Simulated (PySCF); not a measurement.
# C3H4N2 at 2 levels of theory: results, times and hardware

C3H4N2 (SMILES C#C.N#CN) has 9 atoms, and is taken here as neutral and with spin multiplicity 1. An NMR calculation at the PBE0/pcSseg-2 level (236 basis functions) took 40 s in PySCF, on 1 thread of an Intel Xeon Platinum 8259CL (Cascade Lake). Every run below took under a minute.

Neighbour distances: C–N 1.16 to 1.33 Å, C–C 1.21 Å, N–H 1.01 to 1.02 Å, C–H 1.07 to 1.08 Å. No bond of normal length joins CH2N2 and C2H2, which come within 2.58 Å. TDDFT calculation with polarisability, computed with PySCF 2.14.0 (with in-house routines). Settings: def2-SVPD (132 functions); density fitting. CAM-B3LYP (6 singlets and 2 triplets) took 17 s on 1 thread of an Intel Xeon Platinum 8259CL (Cascade Lake). Result: lowest singlet excitation 6.35 eV, HOMO–LUMO gap 10.26 eV.

The geometry is the same as above. NMR calculation with field gradients, computed with PySCF 2.14.0 (with in-house routines). Settings: pcSseg-2 (236 functions); density fitting. PBE0 took 40 s on 1 thread of an Intel Xeon Platinum 8259CL (Cascade Lake). Result: mean C shielding 91.5 ppm, mean H shielding 28.67 ppm, HOMO–LUMO gap 7.91 eV.

Each time is the wall time of a single run on a shared host, where other jobs can slow it. Results belong to these settings; their convergence is not shown here.
